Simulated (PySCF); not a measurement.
Timings for C6H9BF2: KT3 and PBE0

C6H9BF2 has 18 atoms, and is taken here as neutral and with spin multiplicity 1. An NMR calculation at the PBE0/pcSseg-1 level (198 basis functions) needed 84 s in PySCF, on 1 thread of an Intel Xeon at 2.5 GHz. Every run below took under five minutes.

Neighbour distances: B–F 1.32 Å, C–C 1.50 to 1.89 Å, B–C 1.55 Å, C–H 1.10 Å. NMR calculations, run with PySCF 2.14.0 (with in-house routines). Settings: pcSseg-1 (198 functions); density fitting. Each one ran with 1 thread of an Intel Xeon at 2.5 GHz.

Method  Mean C shielding (ppm)  Mean H shielding (ppm)  HOMO–LUMO gap (eV)  Wall time  Notes
KT3     140.0                   29.78                   6.22                2.1 min
PBE0    142.9                   29.80                   8.45                84 s       also field gradients

No cost ratio is given, since the runs differ in settings.

Each time is the wall time of a single run on a host shared with other jobs, which makes it rough. Results belong to these settings; their convergence is not shown here.
